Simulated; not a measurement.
# Timings for In2Cl4F2: PBE, CCSD(T) and more

In2Cl4F2 has 8 atoms, and is taken here with a charge of +1 and with spin multiplicity 2. A run at the CCSD(T)/def2-TZVPP level (330 basis functions) finished in 4.6 min, on one NVIDIA H100 GPU and 2 threads of an AMD EPYC 7R13 (Zen 3). Every run below took under five minutes.

Neighbour distances: In–Cl 2.28 to 2.49 Å, In–F 1.92 Å. Single points, run with an electronic-structure code. Settings: unrestricted; core potential. Each run used one NVIDIA H100 GPU and 2 threads of an AMD EPYC 7R13 (Zen 3).

| Method | Basis | Energy (hartree) | Correlation energy (hartree) | Wall time | Notes |
| --- | --- | --- | --- | --- | --- |
| PBE-D4 | def2-TZVPP (330 functions) | −2419.88823 | – | 29 s |  |
| r²SCAN-D4 | def2-TZVPP (330 functions) | −2420.75422 | – | 67 s |  |
| B3LYP-D4 | def2-TZVPP (330 functions) | −2420.99176 | – | 24 s |  |
| PBE0-D4 | def2-TZVPP (330 functions) | −2420.00246 | – | 28 s |  |
| ωB97M-V | def2-TZVPP (330 functions) | −2420.53467 | – | 17 s |  |
| B2PLYP | def2-TZVPP (330 functions) | −2419.73333 | – | 38 s | 30 frozen orbitals |
| MP2 | def2-QZVPP (558 functions) | −2417.68375 | −2.27086 | 36 s | 30 frozen orbitals |
| CCSD(T) | def2-TZVPP (330 functions) | −2417.22689 | −1.88112 | 4.6 min | 30 frozen orbitals |

No ratio to PBE-D4/def2-TZVPP is drawn for the higher levels, because of different settings or searches for a lower state.

The CCSD(T)/def2-TZVPP run was launched with `dft run in.yaml --threads 2 --pin off --events-out ev --progress --plain --max-ram 20480MiB --backend cuda --devices 0, --max-vram 18GiB`.

Each time is the wall time of a single run on a host shared with other jobs, which makes it rough. Other jobs may have used the GPU too. The program was a development build of December 2026, and later builds may differ in speed. Unless noted, its times include a search for a lower state from other starts. Results belong to these settings; their convergence is not shown here.
